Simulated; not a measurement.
# How long does r²SCAN take for W2Ru?

The system is a crystal of composition W2Ru. A run at the r²SCAN level (3 atoms, 16×16×16 k mesh) took 2.2 min, on 1 thread of an Intel Xeon at 2.5 GHz (Skylake/Cascade Lake). Every run below took under five minutes.

Cell: 3 atoms, space group Immm, edges of 4.966 Å, angles of 147.2°, 135° and 56.8°, 15.52 Å³ per atom. Single points with forces and stress, run with an electronic-structure code. Settings: a 16×16×16 k mesh; no spin polarisation. Hardware for each run: 1 thread of an Intel Xeon at 2.5 GHz (Skylake/Cascade Lake).

| Method | Basis | Gap (eV) | Pressure (GPa) | Largest force (eV/Å) | Wall time | Notes |
| --- | --- | --- | --- | --- | --- | --- |
| PBE | PAW, 420 eV | none | 0.0 | 0.001 | 4.5 min | also bands on a path, DOS, Bader charges, populations and fields on a grid |
| r²SCAN | PAW, 500 eV | none | −5.1 | 0.032 | 2.2 min |  |

No cost ratio is given, since the runs differ in settings.

The r²SCAN run was launched with `dft run input.yaml --threads 1 --pin off --max-ram 2560MiB --backend cpu --events-out ev --progress --plain --runs-dir out`.

Times are wall-clock times, each measured once on a host shared with other jobs, which makes it rough. The times of the program are those of a development build of December 2026. Results belong to these settings; their convergence is not shown here.
